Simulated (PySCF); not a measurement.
# What PBE and BHandHLYP cost for C6H5

C6H5 (SMILES C#CC[c+]1cc1) has 11 atoms, and is taken here with a charge of +1 and with spin multiplicity 1. An NMR calculation at the BHandHLYP/pcSseg-2 level (286 basis functions) needed 28 s in PySCF, on 1 thread of an Intel Xeon Platinum 8559C (Emerald Rapids). Every run below took under a minute.

Neighbour distances: C–C 1.21 to 1.47 Å, C–H 1.08 to 1.10 Å. NMR calculations, computed with PySCF 2.14.0 (with in-house routines). Settings: pcSseg-2 (286 functions); density fitting.

| Method | Mean C shielding (ppm) | Mean H shielding (ppm) | HOMO–LUMO gap (eV) | Wall time | Hardware |
| --- | --- | --- | --- | --- | --- |
| PBE | 56.4 | 24.61 | 2.86 | 38 s | 1 thread, Intel Xeon 6975P-C (Granite Rapids) |
| BHandHLYP | 64.0 | 24.92 | 7.50 | 28 s | 1 thread, Intel Xeon Platinum 8559C (Emerald Rapids) |
| WP04 | 53.6 | 25.18 | 4.04 | 30 s | 1 thread, Intel Xeon Platinum 8559C (Emerald Rapids) |
| ωB97X-D | 61.4 | 24.84 | 8.95 | 37 s | 1 thread, Intel Xeon Platinum 8559C (Emerald Rapids) |

No ratio to PBE is drawn for BHandHLYP, WP04 or ωB97X-D, since the runs differ in hardware.

Times are wall-clock times, each measured once on a shared host, where other jobs can slow it. Results belong to these settings; their convergence is not shown here.
